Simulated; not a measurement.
# Timings for YW16S36: LDA, HSE06 and more

The system is a supercell of composition YW16S36 with a charge of −4 per cell. A run at the HSE06 level (53 atoms, 1×1×1 shifted k mesh) needed 47 s, on one NVIDIA H100 GPU and 2 threads of an AMD EPYC 7R13 (Zen 3). Every run below took under a minute.

Cell: 53 atoms, edges of 9.381, 9.381 and 12.165 Å, angles of 90°, 90° and 120°, 17.49 Å³ per atom. Single points with forces, run with an electronic-structure code. Settings: a 1×1×1 shifted k mesh; spin-polarised; total moment held. Each run used one NVIDIA H100 GPU and 2 threads of an AMD EPYC 7R13 (Zen 3).
- LDA (plane waves to 420 eV with PAW (an earlier set)): 11 s; gap 0.07 eV, largest force 0.450 eV/Å, net moment 1.00 μB
- PBEsol (plane waves to 420 eV with PAW (an earlier set)): 9.7 s; gap 0.10 eV, largest force 0.242 eV/Å, net moment 1.00 μB
- r²SCAN (plane waves to 500 eV with PAW (an earlier set)): 22 s; gap 0.20 eV, largest force 0.348 eV/Å, net moment 1.00 μB
- HSE06 (plane waves to 420 eV with PAW (an earlier set)): 47 s; largest force 0.552 eV/Å

No ratio to LDA is drawn for r²SCAN or HSE06, because of different settings or searches for a lower state. At one k point in this cell, the results of HSE06 may be off.

Times are wall-clock times, each measured once on a host shared with other jobs, which makes it rough. Other jobs may have used the GPU too. The times of the program are those of a development build of December 2026. With spin, its times can include a search for a lower state. Gaps lie between the cell's highest filled and lowest empty level on the k mesh. The 1×1×1 mesh is coarse, and a denser one would cost more. The results hold for the settings shown, and need not be converged.
